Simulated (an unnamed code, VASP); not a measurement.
How long does HSE06 take for Ga16SiN15?

The system is a supercell of composition Ga16SiN15 with a charge of −1 per cell. A run at the HSE06 level (32 atoms, 1×1×1 shifted k mesh) finished in 31 s in the unnamed code, on 8 threads of an Intel Xeon Platinum 8259CL (Cascade Lake), building on an earlier run.

Cell: 32 atoms, edges of 6.437, 6.437 and 10.487 Å, angles of 90°, 90° and 120°, 11.76 Å³ per atom. Single points with forces, run with the unnamed code. Settings: a 1×1×1 shifted k mesh; no spin polarisation. Each run used 8 threads of an Intel Xeon Platinum 8259CL (Cascade Lake).

Method  Basis                         Gap (eV)  Largest force (eV/Å)  Wall time  Notes
PBE     PAW (an earlier set), 550 eV  2.73      0.008                 4.5 s
r²SCAN  PAW (an earlier set), 500 eV  3.13      0.095                 6.0 s
HSE06   PAW (an earlier set), 420 eV  3.99      0.135                 31 s       started from an earlier run; also populations and analysis of states

No ratio to PBE is drawn for r²SCAN or HSE06, since the runs differ in settings. At one k point in this cell, the results of HSE06 may be off.

The cell is the same as above. Single points with forces and stress, run with VASP 6.6.1. Settings: no spin polarisation.

Method  Basis                      k mesh         Largest force (eV/Å)  Hardware                      Notes
PBE     PAW (Ga_d, N, Si), 520 eV  1×1×1          0.972                 1 MPI rank, Intel Xeon
r²SCAN  PAW (Ga_d, N, Si), 580 eV  1×1×1 shifted  0.132                 1 MPI rank, AMD EPYC (Zen 5)  symmetry off
HSE06   PAW (Ga_d, N, Si), 520 eV  1×1×1 shifted  0.092                 1 MPI rank, AMD EPYC (Zen 5)  PRECFOCK = Fast; symmetry off

The HSE06 (unnamed code) run was launched with:
    dft run input.yaml --threads 8 --pin off --max-ram 18841MiB --backend cpu --events-out ev --progress --plain --runs-dir out

Times are wall-clock times, each measured once on a host shared with other jobs, which makes it rough. The unnamed code was a development build of December 2026, and later builds may differ in speed. Gaps lie between the cell's highest filled and lowest empty level on the k mesh. The 1×1×1 mesh is coarse, and a denser one would cost more. Results belong to these settings; their convergence is not shown here.
